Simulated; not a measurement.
# C2H9NSn: results and run times by method

C2H9NSn has 13 atoms, and is taken here as neutral and with spin multiplicity 3, which need not be its ground state. A run at the PBE0-D4/def2-TZVP level (197 basis functions) needed 10 s, on 2 threads of an Arm Neoverse V2.

Neighbour distances include: Sn–N 2.07 Å, Sn–C 2.16 Å, C–N 1.46 Å, Sn–H 1.73 to 1.75 Å. Single points, run with an electronic-structure code. Settings: def2-TZVP (197 functions); unrestricted; no search from other starts; core potential. Each one ran with 2 threads of an Arm Neoverse V2.

| Method | Energy (hartree) | Wall time | Notes |
| --- | --- | --- | --- |
| PBE-D4 | −350.35791 | 5.5 s | started from an earlier run |
| r²SCAN-D4 | −350.53787 | 14 s | started from an earlier run |
| PBE0-D4 | −350.38149 | 10 s |  |

No ratio to PBE-D4 is drawn for r²SCAN-D4 or PBE0-D4, because of different settings or a start from an earlier run.

The PBE0-D4 run was launched with `dft run in.yaml --threads 2 --pin off --events-out ev --progress --plain --max-ram 4352MiB`.

Each time is the wall time of a single run on a host shared with other jobs, which makes it rough. The times of the program are those of a development build of December 2026. Results belong to these settings; their convergence is not shown here.
